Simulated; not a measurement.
# Timings for BPH2: PBE, full CI and more

BPH2 has 4 atoms, and is taken here with a charge of +1 and with spin multiplicity 2. A run at the full CI/6-31G level (26 basis functions) took 21 s, on one NVIDIA H100 GPU and 2 threads of an AMD EPYC 7R13 (Zen 3). Every run below took under a minute.

Neighbour distances: B–P 1.74 Å, B–H 1.20 Å. Single points, computed with an electronic-structure code. Settings: 6-31G (26 functions).

| Method | Energy (hartree) | Correlation energy (hartree) | Wall time | Hardware | Notes |
| --- | --- | --- | --- | --- | --- |
| PBE | −366.71818 | – | 0.49 s | 1 thread, AMD EPYC 7R13 (Zen 3) | unrestricted |
| r²SCAN | −366.87047 | – | 1.2 s | 1 thread, AMD EPYC 7R13 (Zen 3) | unrestricted; also forces |
| HF | −366.14132 | – | 0.30 s | 1 thread, AMD EPYC 7R13 (Zen 3) | unrestricted |
| B3LYP | −366.94690 | – | 0.64 s | 1 thread, AMD EPYC 7R13 (Zen 3) | unrestricted |
| r²SCAN0 | −366.86244 | – | 1.6 s | 1 thread, AMD EPYC 7R13 (Zen 3) | unrestricted |
| ωB97M-V | −366.88227 | – | 2.6 s | 1 thread, AMD EPYC 7R13 (Zen 3) | unrestricted; also forces |
| B2PLYP | −366.73003 | – | 0.76 s | 1 thread, AMD EPYC 7R13 (Zen 3) | 6 frozen orbitals; unrestricted |
| RPA@PBE | −366.31651 | −0.19900 | 0.95 s | 1 thread, AMD EPYC 7R13 (Zen 3) | 6 frozen orbitals; unrestricted |
| CCSD(T) | −366.25048 | −0.10916 | 1.2 s | 1 thread, AMD EPYC 7R13 (Zen 3) | 6 frozen orbitals; unrestricted; also forces |
| CCSDT(Q) | −366.25155 | −0.11023 | 3.4 s | 1 thread, AMD EPYC 7R13 (Zen 3) | 6 frozen orbitals; unrestricted |
| CCSDTQ | −366.25155 | −0.11023 | 22 s | 1 × NVIDIA H100 + 2 threads, AMD EPYC 7R13 (Zen 3) | 6 frozen orbitals; unrestricted |
| full CI | −366.25156 | – | 21 s | 1 × NVIDIA H100 + 2 threads, AMD EPYC 7R13 (Zen 3) | 6 frozen orbitals; restricted open-shell |

No ratio to PBE is drawn for the higher levels, because of different hardware or settings or searches for a lower state. CCSDTQ lies 1.07 millihartree below CCSD(T).

Another geometry was used too. Neighbour distances: B–P 1.89 Å, B–H 1.20 Å. Single points, computed with an electronic-structure code. Settings: cc-pVDZ (42 functions). Each one ran with 1 thread of an Intel Xeon at 2.5 GHz.

| Method | Energy (hartree) | Correlation energy (hartree) | Wall time | Notes |
| --- | --- | --- | --- | --- |
| PBE | −366.76405 | – | 3.2 s | unrestricted |
| MP2 | −366.35501 | −0.15062 | 6.5 s | 6 frozen orbitals; restricted open-shell; density fitting; also forces |
| SC-NEVPT2(7,7) | −366.36130 | – | 24 s | frozen core; restricted open-shell; also forces |

No ratio to PBE is drawn for MP2 or SC-NEVPT2(7,7), since the runs differ in settings. A busy host probably lengthened the runs of PBE and MP2.

The full CI/6-31G run was launched with `dft run in.yaml --threads 2 --pin off --events-out ev --progress --plain --max-ram 16896MiB --backend cuda --devices 0, --max-vram 18GiB`.

Each time is the wall time of a single run on a shared host, where other jobs can slow it. Other jobs may have used the GPU too. The program was a development build of December 2026, and later builds may differ in speed. Unless noted, its times include a search for a lower state from other starts. The results hold for the settings shown, and need not be converged.
